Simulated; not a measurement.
# The cost of calculations on AlSiNH4F

AlSiNH4F has 8 atoms, and is taken here as neutral and with spin multiplicity 2. A run at the r²SCAN-D4/def2-SVP level (84 basis functions) finished in 4.8 s, on 2 threads of an AMD EPYC 7R43 (Zen 3). Every run below took under ten seconds.

Neighbour distances include: Al–Si 2.49 Å, Al–F 1.67 Å, Si–N 1.71 Å, Al–H 1.56 Å. Single points, computed with an electronic-structure code. Settings: unrestricted. Each one ran with 2 threads of an AMD EPYC 7R43 (Zen 3).

| Method | Basis | Energy (hartree) | Wall time | Notes |
| --- | --- | --- | --- | --- |
| r²SCAN-D4 | def2-SVP (84 functions) | −688.51848 | 4.8 s | no search from other starts |
| HF | STO-3G (32 functions) | −678.68560 | 0.45 s |  |

No cost ratio is given, since the runs differ in settings.

The r²SCAN-D4/def2-SVP run was launched with `dft run input.yaml --threads 2 --pin off --max-ram 4350MiB --events-out events.jsonl --progress --plain --runs-dir runs`.

Each time is the wall time of a single run on a host shared with other jobs, which makes it rough. The program was a development build of December 2026, and later builds may differ in speed. Unless noted, its times include a search for a lower state from other starts. Results belong to these settings; their convergence is not shown here.
